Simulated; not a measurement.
# C4H12GaN: results and run times by method

C4H12GaN (SMILES C[N+]1(C)C[CH2][GaH2-]1) has 18 atoms, and is taken here as neutral and with spin multiplicity 1. A run at the CCSD(T)/def2-SVP level (162 basis functions) took 58 s, on 4 threads of an Arm Neoverse V2. Every run below took under a minute.

Neighbour distances include: Ga–N 2.22 Å, Ga–C 2.03 Å, C–N 1.47 to 1.52 Å, C–C 1.54 Å. Single points, computed with an electronic-structure code. Each run used 4 threads of an Arm Neoverse V2.

| Method | Basis | Energy (hartree) | Correlation energy (hartree) | Wall time | Notes |
| --- | --- | --- | --- | --- | --- |
| MP2 | def2-TZVPP (371 functions) | −2137.36892 | −1.16455 | 12 s | 14 frozen orbitals |
| CCSD(T) | def2-SVP (162 functions) | −2136.79744 | −1.07147 | 58 s | 14 frozen orbitals |

No ratio is drawn from the two times, since the runs differ in settings.

Another geometry was used too. Neighbour distances include: Ga–N 2.16 Å, Ga–C 2.04 Å, C–N 1.45 to 1.49 Å, C–C 1.54 Å. Single point, computed with an electronic-structure code. Settings: def2-SVP (162 functions); no search from other starts. r²SCAN-D4 took 2.4 s on 4 threads of an Arm Neoverse V2. Result: energy −2138.68851 hartree.

The CCSD(T)/def2-SVP run was launched with `dft run input.yaml --threads 4 --pin off --max-ram 7830MiB --events-out events.jsonl --progress --plain --runs-dir runs`.

Times are wall-clock times, each measured once on a host shared with other jobs, which makes it rough. The times of the program are those of a development build of December 2026. Unless noted, its times include a search for a lower state from other starts. The results hold for the settings shown, and need not be converged.
